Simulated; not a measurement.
# BaZrF6 at 3 levels of theory: results, times and hardware

The system is a crystal of composition BaZrF6. A run at the HSE06 level (16 atoms, 2×2×4 k mesh) needed 2.3 min, on 6 threads of an Intel Xeon Platinum 8488C (Sapphire Rapids). Every run below took under five minutes.

Cell: 16 atoms, space group Cmme, edges of 6.904, 6.904 and 5.467 Å, angles of 90°, 90° and 112.9°, 15.00 Å³ per atom. Single points with forces, stress, DOS, Bader charges, populations and fields on a grid, run with an electronic-structure code. Settings: no spin polarisation. Each one ran with 6 threads of an Intel Xeon Platinum 8488C (Sapphire Rapids).

| Method | Basis | k mesh | Gap (eV) | Pressure (GPa) | Largest force (eV/Å) | Wall time | Notes |
| --- | --- | --- | --- | --- | --- | --- | --- |
| r²SCAN | PAW (an earlier set), 500 eV | 4×4×6 | 7.20 | 0.0 | 0.003 | 37 s | also bands on a path |
| HSE06 | PAW (an earlier set), 420 eV | 2×2×4 | 8.72 | 0.0 | 0.156 | 2.3 min | also bands on a path |
| PBE0 | PAW (an earlier set), 420 eV | 2×2×4 | 9.52 | −0.1 | 0.149 | 51 s |  |

No ratio to r²SCAN is drawn for HSE06 or PBE0, since the runs differ in settings.

Starting cell: 16 atoms, space group Cmme, edges of 6.855, 6.855 and 5.511 Å, angles of 90°, 90° and 111.9°, 15.02 Å³ per atom. Relaxation of cell and atoms, computed with an electronic-structure code. Settings: plane waves to 500 eV with PAW (an earlier set); a 4×4×6 k mesh; no spin polarisation. r²SCAN took 93 s on 6 threads of an Intel Xeon Platinum 8488C (Sapphire Rapids). Result: relaxed volume 15.00 Å³/atom, gap 7.20 eV.

The HSE06 run was launched with `dft run input.yaml --threads 6 --pin off --max-ram 14336MiB --backend cpu --events-out ev --progress --plain --runs-dir out`.

Each time is the wall time of a single run on a host shared with other jobs, which makes it rough. The times of the program are those of a development build of December 2026. Gaps are read on the k mesh, which can miss the band edges. Results belong to these settings; their convergence is not shown here.
